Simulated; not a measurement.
# The cost of calculations on CH5GaSi

CH5GaSi has 8 atoms, and is taken here with a charge of +1 and with spin multiplicity 2. A run at the CCSD(T)/def2-SVP level (89 basis functions) finished in 20 s, on 2 threads of an Intel Xeon at 2.5 GHz (Skylake/Cascade Lake).

Neighbour distances: Ga–C 2.13 Å, Si–C 1.92 Å, Si–H 1.48 to 1.49 Å, C–H 1.10 Å. Single points, run with an electronic-structure code. Settings: unrestricted. Each one ran with 2 threads of an Intel Xeon at 2.5 GHz (Skylake/Cascade Lake).
- PBE0 (def2-TZVPD, 179 functions; also forces): 14 s; energy −2254.75365 hartree
- MP2 (def2-TZVPP, 191 functions; 15 frozen orbitals): 17 s; energy −2253.19319 hartree, correlation energy −0.46552 hartree
- CCSD(T) (def2-SVP, 89 functions; 15 frozen orbitals): 20 s; energy −2252.78568 hartree, correlation energy −0.45695 hartree

No ratio to PBE0/def2-TZVPD is drawn for MP2/def2-TZVPP or CCSD(T)/def2-SVP, since the runs differ in settings.

Another geometry was used too. Neighbour distances: Ga–C 2.31 Å, Si–C 1.92 Å, Si–H 1.46 to 1.47 Å, C–H 1.09 Å. Single point, computed with an electronic-structure code. Settings: def2-SVP (89 functions); unrestricted; no search from other starts. r²SCAN-D4 took 4.2 s on 2 threads of an Intel Xeon at 2.5 GHz (Skylake/Cascade Lake). Result: energy −2254.71946 hartree.

The CCSD(T)/def2-SVP run was launched with `dft run input.yaml --threads 2 --pin off --max-ram 4350MiB --events-out events.jsonl --progress --plain --runs-dir runs`.

Times are wall-clock times, each measured once on a shared host, where other jobs can slow it. The times of the program are those of a development build of December 2026. Unless noted, its times include a search for a lower state from other starts. Results belong to these settings; their convergence is not shown here.
